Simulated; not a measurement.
# Timings for CH7AlClNSi: PBE, CCSD(T) and more

CH7AlClNSi (SMILES [NH2][Al]([Cl])[CH2][SiH3]) has 12 atoms, and is taken here as neutral and with spin multiplicity 1. A run at the CCSD(T)/def2-TZVPP level (286 basis functions) finished in 4.2 min, on 4 threads of an Arm Neoverse V1.

Neighbour distances include: Al–Cl 2.10 Å, Al–N 1.76 Å, Si–C 1.86 Å, Al–C 1.94 Å. Single points, computed with an electronic-structure code. Each one ran with 4 threads of an Arm Neoverse V1.

| Method | Basis | Energy (hartree) | Correlation energy (hartree) | HOMO–LUMO gap (eV) | Dipole (D) | Wall time | Notes |
| --- | --- | --- | --- | --- | --- | --- | --- |
| PBE-D4 | def2-TZVPP (286 functions) | −1088.79039 | – | 5.25 | 1.63 | 3.6 s | also forces |
| r²SCAN-D4 | def2-TZVPP (286 functions) | −1089.25546 | – | 5.99 | 1.66 | 7.5 s | also forces |
| PBE0-D4 | def2-TZVPP (286 functions) | −1088.89474 | – | 7.44 | – | 4.8 s |  |
| ωB97M-V | def2-TZVPP (286 functions) | −1089.28114 | – | 11.36 | 1.64 | 18 s | also forces |
| ωB97X-V | def2-TZVPP (286 functions) | −1089.21039 | – | 11.82 | – | 12 s |  |
| B2PLYP | def2-TZVPP (286 functions) | −1088.94165 | – | – | – | 8.0 s | 17 frozen orbitals |
| MP2 | def2-QZVPP (534 functions) | −1087.82850 | −0.84436 | – | – | 36 s | 17 frozen orbitals |
| CCSD(T) | def2-TZVPP (286 functions) | −1087.82554 | −0.87515 | – | – | 4.2 min | 17 frozen orbitals |

On like hardware and at like settings, r²SCAN-D4/def2-TZVPP took about 2.1 times as long as PBE-D4/def2-TZVPP, and ωB97M-V/def2-TZVPP about 4.9 times. No ratio to PBE-D4/def2-TZVPP is drawn for the other higher levels, since the runs differ in settings.

The CCSD(T)/def2-TZVPP run was launched with `dft run in.yaml --threads 4 --pin off --events-out ev --progress --plain --max-ram 10444MiB`.

Times are wall-clock times, each measured once on a shared host, where other jobs can slow it. The times of the program are those of a development build of December 2026. Unless noted, its times include a search for a lower state from other starts. Results belong to these settings; their convergence is not shown here.
